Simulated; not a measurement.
# Timings for CH5AlGeO: PBE, CCSD(T) and more

CH5AlGeO has 9 atoms, and is taken here as neutral and with spin multiplicity 1. A run at the CCSD(T)/def2-TZVPP level (222 basis functions) needed 91 s, on 4 threads of an Arm Neoverse V2. Every run below took under five minutes.

Neighbour distances include: Al–Ge 2.39 Å, Ge–O 1.93 Å, Al–O 1.99 Å, Al–C 1.93 Å. Single points, computed with an electronic-structure code. Each run used 4 threads of an Arm Neoverse V2.

| Method | Basis | Energy (hartree) | Correlation energy (hartree) | HOMO–LUMO gap (eV) | Dipole (D) | Wall time | Notes |
| --- | --- | --- | --- | --- | --- | --- | --- |
| PBE-D4 | def2-TZVPP (222 functions) | −2435.21644 | – | 3.81 | 1.03 | 2.2 s | also forces |
| r²SCAN-D4 | def2-TZVPP (222 functions) | −2435.70243 | – | 4.25 | 1.11 | 4.4 s | also forces |
| B3LYP-D4 | def2-TZVPP (222 functions) | −2435.87960 | – | 5.29 | 1.34 | 3.9 s | also forces |
| PBE0-D4 | def2-TZVPP (222 functions) | −2435.29409 | – | 5.71 | – | 2.8 s |  |
| ωB97X-V | def2-TZVPP (222 functions) | −2435.52784 | – | 9.86 | – | 7.0 s |  |
| B2PLYP | def2-TZVPP (222 functions) | −2435.22251 | – | – | – | 4.5 s | 16 frozen orbitals |
| MP2 | def2-QZVPP (423 functions) | −2434.04052 | −1.04644 | – | – | 19 s | 16 frozen orbitals |
| CCSD(T) | def2-TZVPP (222 functions) | −2433.74385 | −0.80429 | – | – | 91 s | 16 frozen orbitals |

With matching settings and hardware, r²SCAN-D4/def2-TZVPP took about 2.0 times as long as PBE-D4/def2-TZVPP, and B3LYP-D4/def2-TZVPP about 1.8 times. No ratio to PBE-D4/def2-TZVPP is drawn for the other higher levels, since the runs differ in settings.

The CCSD(T)/def2-TZVPP run was launched with `dft run in.yaml --threads 4 --pin off --events-out ev --progress --plain --max-ram 10444MiB`.

Each time is the wall time of a single run on a host shared with other jobs, which makes it rough. The times of the program are those of a development build of December 2026. Unless noted, its times include a search for a lower state from other starts. Results belong to these settings; their convergence is not shown here.
